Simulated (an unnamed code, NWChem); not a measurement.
# Timings for KBr: CCSD(T) and more

KBr has 2 atoms, and is taken here with a charge of +1 and with spin multiplicity 2. A run at the CCSD(T)/ANO-RCC-VQZP level (131 basis functions) took 37 s in the unnamed code, on 1 thread of an Arm Neoverse V2.

Neighbour distances: K–Br 2.85 Å. Single points, computed with the unnamed code. Settings: unrestricted.

| Method | Basis | Energy (hartree) | Correlation energy (hartree) | Wall time | Hardware | Notes |
| --- | --- | --- | --- | --- | --- | --- |
| PBE0 | pcseg-2 (76 functions) | −3173.44345 | – | 5.1 s | 1 thread, Arm Neoverse V2 |  |
| PBE0-DH | def2-SVP (56 functions) | −3172.87896 | – | 5.1 s | 1 thread, Arm Neoverse V1 | 14 frozen orbitals |
| MP2 | 6-31G* (70 functions) | −3171.41501 | −0.36164 | 3.9 s | 1 thread, Arm Neoverse V2 | 14 frozen orbitals |
| CCSD | 6-31G* (70 functions) | −3171.43238 | −0.37901 | 5.4 s | 1 thread, Arm Neoverse V2 | 14 frozen orbitals |
| CCSD(T) | 6-31G* (70 functions) | −3171.43628 | −0.38291 | 6.9 s | 1 thread, Arm Neoverse V2 | 14 frozen orbitals |
| CCSD(T) | ANO-RCC-VQZP (131 functions) | −3206.28233 | −0.53800 | 37 s | 1 thread, Arm Neoverse V2 | 14 frozen orbitals |

No ratio to PBE0/pcseg-2 is drawn for the higher levels, since the runs differ in hardware or settings. MP2/6-31G* gives 94 % of the correlation energy of CCSD(T)/6-31G*.

The geometry is the same as above. Single point, computed with NWChem 7.3.0. Settings: def2-TZVP (81 functions); unrestricted. SVWN5 result: energy −3168.56766 hartree.

The CCSD(T)/ANO-RCC-VQZP run was launched with `dft run job.yaml --threads 1 --pin off --max-ram 3480MiB --events-out events.jsonl --progress --plain --runs-dir runs`.

Each time is the wall time of a single run on a shared host, where other jobs can slow it. The times of the unnamed code are those of a development build of December 2026. Unless noted, its times include a search for a lower state from other starts. The results hold for the settings shown, and need not be converged.
